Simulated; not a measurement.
Timings for SnH3SO: PBE, CCSD(T) and more

SnH3SO has 6 atoms, and is taken here with a charge of −1 and with spin multiplicity 1. A run at the CCSD(T)/def2-TZVPPD level (198 basis functions) finished in 1.8 min, on 2 threads of an Arm Neoverse V1. Every run below took under five minutes.

Neighbour distances: Sn–O 2.12 Å, S–O 1.61 Å, Sn–H 1.80 to 1.81 Å, S–H 1.36 Å. Single points, computed with an electronic-structure code. Settings: def2-TZVPPD (198 functions); core potential. Each one ran with 2 threads of an Arm Neoverse V1.

Method     Energy (hartree)  Correlation energy (hartree)  HOMO–LUMO gap (eV)  Wall time  Notes
PBE-D4     −689.34987        –                             –                   2.3 s
r²SCAN-D4  −689.61340        –                             –                   5.5 s
B3LYP-D4   −689.70516        –                             –                   3.5 s
PBE0-D4    −689.38303        –                             4.13                3.6 s
ωB97M-V    −689.49841        –                             –                   12 s
CCSD(T)    −688.35379        −0.81610                      –                   1.8 min    10 frozen orbitals

With matching settings and hardware, r²SCAN-D4 took about 2.4 times as long as PBE-D4, ωB97M-V about 5.2 times and CCSD(T) about 46 times.

The CCSD(T) run was launched with:
    dft run in.yaml --threads 2 --pin off --events-out ev --progress --plain --max-ram 4352MiB

Each time is the wall time of a single run on a host shared with other jobs, which makes it rough. The program was a development build of December 2026, and later builds may differ in speed. Unless noted, its times include a search for a lower state from other starts. Results belong to these settings; their convergence is not shown here.
